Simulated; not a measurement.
# ZnSiNH2Cl: results and run times by method

ZnSiNH2Cl (SMILES Cl[Si]1=[NH+][ZnH-]1) has 6 atoms, and is taken here as neutral and with spin multiplicity 1. A run at the r²SCAN-D4/def2-SVP level (91 basis functions) took 1.9 s, on 2 threads of an Arm Neoverse V2. Every run below took under ten seconds.

Neighbour distances include: Zn–Si 2.48 Å, Zn–N 1.88 Å, Si–Cl 2.08 Å, Si–N 1.67 Å. Single points, computed with an electronic-structure code. Each run used 2 threads of an Arm Neoverse V2.
- r²SCAN-D4 (def2-SVP, 91 functions; no search from other starts): 1.9 s; energy −2584.44812 hartree, HOMO–LUMO gap 4.00 eV
- HF (STO-3G, 43 functions): 0.94 s; energy −2552.32998 hartree

No cost ratio is given, since the runs differ in settings.

The r²SCAN-D4/def2-SVP run was launched with `dft run input.yaml --threads 2 --pin off --max-ram 4350MiB --events-out events.jsonl --progress --plain --runs-dir runs`.

Times are wall-clock times, each measured once on a shared host, where other jobs can slow it. The times of the program are those of a development build of December 2026. Unless noted, its times include a search for a lower state from other starts. The results hold for the settings shown, and need not be converged.
